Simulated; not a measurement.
# What PBE and r²SCAN cost for Yb4Bi

The system is a crystal of composition Yb4Bi. A run at the r²SCAN level (5 atoms, 6×6×8 k mesh) needed 66 s, on 1 thread of an Intel Xeon 6975P-C (Granite Rapids). Every run below took under five minutes.

Cell: 5 atoms, space group P-6m2, edges of 7.422, 7.422 and 4.327 Å, angles of 90°, 90° and 120°, 41.28 Å³ per atom. Single points with forces and stress, computed with an electronic-structure code. Settings: a 6×6×8 k mesh; no spin polarisation. Each one ran with 1 thread of an Intel Xeon 6975P-C (Granite Rapids).
- PBE (plane waves to 420 eV with PAW; also bands on a path, DOS, Bader charges, populations and fields on a grid): 2.1 min; no gap, pressure 0.0 GPa, largest force 0.004 eV/Å
- r²SCAN (plane waves to 500 eV with PAW): 66 s; no gap, pressure −0.6 GPa, largest force 0.112 eV/Å

No ratio is drawn from the two times, since the runs differ in settings.

The r²SCAN run was launched with `dft run input.yaml --threads 1 --pin off --max-ram 2560MiB --backend cpu --events-out ev --progress --plain --runs-dir out`.

Times are wall-clock times, each measured once on a shared host, where other jobs can slow it. The program was a development build of December 2026, and later builds may differ in speed. The results hold for the settings shown, and need not be converged.
